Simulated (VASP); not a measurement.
# Timings for Si12C2H8: PBE and HSE06

The system is a slab of composition Si12C2H8. A run at the HSE06 level (22 atoms, 2×4×1 k mesh) finished in 20 min in VASP, on one NVIDIA H100 GPU and 4 MPI ranks on an AMD EPYC 7R13 (Zen 3).

Cell: 22 atoms, edges of 7.681, 3.840 and 22.809 Å, angles of 90°. Single points with forces and stress, computed with VASP 6.6.1. Settings: plane waves to 520 eV with PAW (C, H, Si); a 2×4×1 k mesh; no spin polarisation.

| Method | Gap (eV) | Largest force (eV/Å) | Wall time | Hardware | Notes |
| --- | --- | --- | --- | --- | --- |
| PBE | 1.29 | 0.197 | 13 min | 1 MPI rank, Intel Xeon Platinum 8259CL (Cascade Lake) |  |
| HSE06 | 1.98 | 0.377 | 20 min | 1 × NVIDIA H100 + 4 MPI ranks, AMD EPYC 7R13 (Zen 3) | PRECFOCK = Fast |

No cost ratio is given, since the runs differ in hardware and settings. The gap is 0.69 eV wider with HSE06 than with PBE. The time of HSE06 includes a first step with PBE, which took 7.9 min. A busy host probably lengthened the run of HSE06.

Each step of the HSE06 run was launched with `mpirun -np 4 vasp_std > vasp.out`.

Times are wall-clock times, each measured once on a shared host, where other jobs can slow it. Other jobs may have used the GPU too. Gaps lie between the cell's highest filled and lowest empty level on the k mesh. The results hold for the settings shown, and need not be converged.
